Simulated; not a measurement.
# Timings for CBi2O5: PBE and r²SCAN

The system is a crystal of composition CBi2O5. A run at the r²SCAN level (8 atoms, 6×6×6 k mesh) finished in 43 s, on 1 thread of an Arm Neoverse V2.

Cell: 8 atoms, space group Fmm2, edges of 7.543, 3.881 and 7.526 Å, angles of 75.3°, 29.8° and 74.8°, 13.21 Å³ per atom. Single points with forces and stress, computed with an electronic-structure code. Settings: no spin polarisation.
- PBE (plane waves to 420 eV with PAW; 4×4×4 mesh): 6.5 s on 1 thread of an Intel Xeon 6975P-C (Granite Rapids); gap 2.21 eV, pressure 4.7 GPa, largest force 0.208 eV/Å
- r²SCAN (plane waves to 500 eV with PAW; 6×6×6 mesh): 43 s on 1 thread of an Arm Neoverse V2; gap 2.67 eV, pressure 0.0 GPa, largest force 0.393 eV/Å

No ratio is drawn from the two times, since the runs differ in hardware and settings.

The r²SCAN run was launched with `dft run input.yaml --threads 1 --pin off --max-ram 2560MiB --backend cpu --events-out ev --progress --plain --runs-dir out`.

Times are wall-clock times, each measured once on a shared host, where other jobs can slow it. The times of the program are those of a development build of December 2026. Gaps are read on the k mesh, which can miss the band edges. Results belong to these settings; their convergence is not shown here.
